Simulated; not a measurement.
# What PBE and r²SCAN cost for LiAg

The system is a crystal of composition LiAg. A relaxation of cell and atoms at the r²SCAN level (2 atoms, 14×14×14 k mesh) needed 15 s, on 1 thread of an Intel Xeon 6975P-C (Granite Rapids).

Starting cell: 2 atoms, space group Pm-3m, edges of 3.168 Å, angles of 90°, 15.90 Å³ per atom. Relaxations of cell and atoms, computed with an electronic-structure code. Settings: no spin polarisation.

| Method | Basis | k mesh | Relaxed volume (Å³/atom) | Gap (eV) | Wall time | Hardware | Notes |
| --- | --- | --- | --- | --- | --- | --- | --- |
| LDA | PAW (an earlier set), 420 eV | 10×10×10 | 14.09 | none | 4.3 s | 2 threads, Intel Xeon Platinum 8488C (Sapphire Rapids) |  |
| PBE | PAW (an earlier set), 420 eV | 10×10×10 | 15.97 | none | 3.0 s | 2 threads, Intel Xeon Platinum 8488C (Sapphire Rapids) |  |
| r²SCAN | PAW, 500 eV | 14×14×14 | 15.55 | none | 15 s | 1 thread, Intel Xeon 6975P-C (Granite Rapids) | also fields on a grid |

No ratio to PBE is drawn for r²SCAN, since the runs differ in hardware and settings.

The r²SCAN run was launched with `dft run input.yaml --threads 1 --pin off --max-ram 2560MiB --backend cpu --events-out ev --progress --plain --runs-dir out`.

Each time is the wall time of a single run on a shared host, where other jobs can slow it. The times of the program are those of a development build of December 2026. Results belong to these settings; their convergence is not shown here.
